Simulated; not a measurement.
# Timings for Hg2As3Br: PBEsol and r²SCAN

The system is a crystal of composition Hg2As3Br. A relaxation of cell and atoms at the r²SCAN+rVV10 level (6 atoms, 8×6×2 k mesh) took 5.7 min, on 2 threads of an Arm Neoverse V1. Every run below took under ten minutes.

Starting cell: 6 atoms, space group Pmm2, edges of 2.884, 4.802 and 10.341 Å, angles of 90°, 23.87 Å³ per atom. Relaxation of cell and atoms, run with an electronic-structure code. Settings: plane waves to 500 eV with PAW; an 8×6×2 k mesh; no spin polarisation. r²SCAN+rVV10 took 5.7 min on 2 threads of an Arm Neoverse V1. Result: relaxed volume 25.38 Å³/atom, no gap.

Starting cell: 6 atoms, space group P1, edges of 2.911, 4.794 and 10.330 Å, angles of 90.1°, 90.7° and 90.3°, 24.03 Å³ per atom. Relaxation of cell and atoms, computed with an electronic-structure code. Settings: plane waves to 420 eV with PAW; a 6×4×2 k mesh; no spin polarisation. PBEsol took 89 s on 2 threads of an Intel Xeon 6975P-C (Granite Rapids). Result: relaxed volume 24.24 Å³/atom, no gap.

The r²SCAN+rVV10 run was launched with `dft run input.yaml --threads 2 --pin off --max-ram 2211MiB --backend cpu --events-out ev --progress --plain --runs-dir out`.

Each time is the wall time of a single run on a host shared with other jobs, which makes it rough. The program was a development build of December 2026, and later builds may differ in speed. Results belong to these settings; their convergence is not shown here.
